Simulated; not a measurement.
The cost of calculations on C2H8NO2Y

C2H8NO2Y has 14 atoms, and is taken here as neutral and with spin multiplicity 1. A geometry optimisation at the PBE0-D4/def2-TZVP level (243 basis functions) needed 96 s, on one NVIDIA H100 GPU and 2 threads of an AMD EPYC 7R13 (Zen 3). Every run below took under five minutes.

Neighbour distances include: Y–O 1.94 to 1.96 Å, Y–N 2.11 Å, Y–C 2.89 to 2.94 Å, C–O 1.40 Å. Single points, computed with an electronic-structure code. Each run used 2 threads of an Arm Neoverse V2.

Method     Basis                     Energy (hartree)  HOMO–LUMO gap (eV)  Wall time  Notes
r²SCAN-D4  def2-SVP (141 functions)  −324.28340        3.52                3.9 s      no search from other starts; core potential
HF         STO-3G (60 functions)     −3578.47264       –                   0.52 s

No ratio is drawn from the two times, since the runs differ in settings.

Neighbour distances at the start include: Y–O 1.95 to 1.96 Å, Y–N 2.11 Å, Y–C 2.88 to 3.00 Å, C–O 1.40 Å. Geometry optimisation, computed with an electronic-structure code. Settings: def2-TZVP (243 functions); core potential. PBE0-D4 took 96 s on one NVIDIA H100 GPU and 2 threads of an AMD EPYC 7R13 (Zen 3). Result: energy −324.47848 hartree, dipole 0.19 D.

The PBE0-D4/def2-TZVP run was launched with:
    dft run in.yaml --threads 2 --pin off --events-out ev --progress --plain --max-ram 22528MiB --backend cuda --devices 0, --max-vram 18GiB

Times are wall-clock times, each measured once on a host shared with other jobs, which makes it rough. Other jobs may have used the GPU too. The program was a development build of December 2026, and later builds may differ in speed. Unless noted, its times include a search for a lower state from other starts. The results hold for the settings shown, and need not be converged.
